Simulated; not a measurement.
# How long does CCSD(T) take for C2H6KSn?

C2H6KSn has 10 atoms, and is taken here as neutral and with spin multiplicity 2. A run at the CCSD(T)/def2-SVP level (108 basis functions) needed 53 s, on 2 threads of an Intel Xeon at 2.7 GHz. Every run below took under a minute.

Neighbour distances include: K–Sn 3.36 Å, Sn–C 2.30 Å, K–C 3.20 Å, C–C 1.53 Å. Single points, computed with an electronic-structure code. Settings: unrestricted; core potential. Each run used 2 threads of an Intel Xeon at 2.7 GHz.

| Method | Basis | Energy (hartree) | Correlation energy (hartree) | Wall time | Notes |
| --- | --- | --- | --- | --- | --- |
| MP2 | def2-TZVPP (229 functions) | −892.59635 | −0.84487 | 22 s | 11 frozen orbitals |
| CCSD(T) | def2-SVP (108 functions) | −892.09401 | −0.51275 | 53 s | 11 frozen orbitals |

No cost ratio is given, since the runs differ in settings.

The CCSD(T)/def2-SVP run was launched with `dft run input.yaml --threads 2 --pin off --max-ram 4350MiB --events-out events.jsonl --progress --plain --runs-dir runs`.

Each time is the wall time of a single run on a host shared with other jobs, which makes it rough. The times of the program are those of a development build of December 2026. Unless noted, its times include a search for a lower state from other starts. The results hold for the settings shown, and need not be converged.
